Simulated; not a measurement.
# Zr2P2 at 8 levels of theory: results, times and hardware

Zr2P2 has 4 atoms, and is taken here as neutral and with spin multiplicity 3, which need not be its ground state. A run at the RPA@PBE/def2-TZVP level (154 basis functions) needed 7.0 s, on 4 threads of an Arm Neoverse V2, building on an earlier run.

Neighbour distances: Zr–Zr 2.69 Å, Zr–P 2.42 Å. Single points, computed with an electronic-structure code. Settings: unrestricted; no search from other starts. Each run used 4 threads of an Arm Neoverse V2.

| Method | Basis | Energy (hartree) | Correlation energy (hartree) | Wall time | Notes |
| --- | --- | --- | --- | --- | --- |
| LDA | def2-TZVP (154 functions) | −774.12251 | – | 1.9 s | core potential; started from an earlier run |
| PBE-D4 | def2-TZVP (154 functions) | −776.56202 | – | 4.2 s | core potential; started from an earlier run |
| r²SCAN-D4 | def2-TZVP (154 functions) | −776.81939 | – | 12 s | core potential; started from an earlier run |
| HF | STO-3G (72 functions) | −7680.27774 | – | 2.2 s |  |
| PBE0-D4 | def2-TZVP (154 functions) | −776.54214 | – | 6.5 s | core potential; started from an earlier run |
| ωB97M-V | def2-TZVP (154 functions) | −776.57405 | – | 65 s | core potential; started from an earlier run |
| ωB97X-V | def2-TZVP (154 functions) | −776.58810 | – | 46 s | core potential; started from an earlier run |
| RPA@PBE | def2-TZVP (154 functions) | −775.79158 | −1.37670 | 7.0 s | 10 frozen orbitals; core potential; started from an earlier run |

No ratio to PBE-D4/def2-TZVP is drawn for the higher levels, because of a start from an earlier run. ⟨S²⟩ of the unrestricted determinant reaches 2.89, against 2.00 for a pure spin state.

The RPA@PBE/def2-TZVP run was launched with `dft run in.yaml --threads 4 --pin off --events-out ev --progress --plain --max-ram 3916MiB`.

Times are wall-clock times, each measured once on a shared host, where other jobs can slow it. The times of the program are those of a development build of December 2026. The results hold for the settings shown, and need not be converged.
